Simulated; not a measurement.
The cost of calculations on Ba2ScFeAsO3

The system is a crystal of composition Ba2ScFeAsO3. A run at the r²SCAN level (16 atoms, 6×6×2 k mesh) took 59 s, on 4 threads of an Arm Neoverse N1.

Starting cell: 16 atoms, space group P4/nmm, edges of 4.121, 4.121 and 16.765 Å, angles of 90°, 17.79 Å³ per atom. Relaxation of cell and atoms, run with an electronic-structure code. Further output: populations. Settings: plane waves to 420 eV with PAW; a 6×6×2 k mesh; spin-polarised; started from an earlier run. PBE took 14 min on 4 threads of an Arm Neoverse V1. Result: relaxed volume 18.02 Å³/atom, no gap.

Another cell: 16 atoms, space group P4/nmm, edges of 4.135, 4.135 and 17.083 Å, angles of 90°, 18.25 Å³ per atom. Single point with forces and stress, computed with an electronic-structure code. Settings: plane waves to 500 eV with PAW; a 6×6×2 k mesh; no spin polarisation. r²SCAN took 59 s on 4 threads of an Arm Neoverse N1. Result: no gap, pressure −4.5 GPa, largest force 2.548 eV/Å.

The forces show that the atoms are well away from equilibrium.

The r²SCAN run was launched with:
    dft run input.yaml --threads 4 --pin off --max-ram 10240MiB --backend cpu --events-out ev --progress --plain --runs-dir out

Each time is the wall time of a single run on a host shared with other jobs, which makes it rough. The program was a development build of December 2026, and later builds may differ in speed. Results belong to these settings; their convergence is not shown here.
